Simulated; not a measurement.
C6H14S at 2 levels of theory: results, times and hardware

C6H14S has 21 atoms, and is taken here with a charge of −1 and with spin multiplicity 2. A run at the r²SCAN50/def2-TZVP level (307 basis functions) took 34 s, on one NVIDIA H100 GPU and 2 threads of an AMD EPYC 7R13 (Zen 3). Every run below took under a minute.

Neighbour distances: C–S 1.80 to 1.81 Å, C–C 1.52 Å, C–H 1.09 to 1.10 Å. Single points, run with an electronic-structure code. Each run used one NVIDIA H100 GPU and 2 threads of an AMD EPYC 7R13 (Zen 3).

Method    Basis                        Energy (hartree)  Wall time  Notes
r²SCAN50  def2-TZVP (307 functions)    −635.05787        34 s       restricted open-shell; also forces
ωB97X     aug-cc-pVDZ (291 functions)  −635.19860        27 s       unrestricted

No ratio is drawn from the two times, since the runs differ in settings.

The r²SCAN50/def2-TZVP run was launched with:
    dft run in.yaml --threads 2 --pin off --events-out ev --progress --plain --max-ram 32768MiB --backend cuda --devices 0, --max-vram 18GiB

Each time is the wall time of a single run on a shared host, where other jobs can slow it. Other jobs may have used the GPU too. The times of the program are those of a development build of December 2026. Unless noted, its times include a search for a lower state from other starts. Results belong to these settings; their convergence is not shown here.
